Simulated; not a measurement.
# CH2AgB: results and run times by method

CH2AgB has 5 atoms, and is taken here as neutral and with spin multiplicity 1. A run at the r²SCAN-D4/def2-SVP level (69 basis functions) finished in 0.95 s, on 1 thread of an Intel Xeon 6975P-C (Granite Rapids).

Neighbour distances: Ag–C 1.91 Å, B–C 1.36 Å, Ag–H 1.49 Å, B–H 1.15 Å. Single points, computed with an electronic-structure code. Each run used 1 thread of an Intel Xeon 6975P-C (Granite Rapids).

| Method | Basis | Energy (hartree) | Wall time | Notes |
| --- | --- | --- | --- | --- |
| r²SCAN-D4 | def2-SVP (69 functions) | −210.85395 | 0.95 s | no search from other starts; core potential |
| HF | STO-3G (39 functions) | −5209.27501 | 0.42 s |  |

No cost ratio is given, since the runs differ in settings.

The r²SCAN-D4/def2-SVP run was launched with `dft run input.yaml --threads 1 --pin off --max-ram 2610MiB --events-out events.jsonl --progress --plain --runs-dir runs`.

Each time is the wall time of a single run on a host shared with other jobs, which makes it rough. The times of the program are those of a development build of December 2026. Unless noted, its times include a search for a lower state from other starts. Results belong to these settings; their convergence is not shown here.
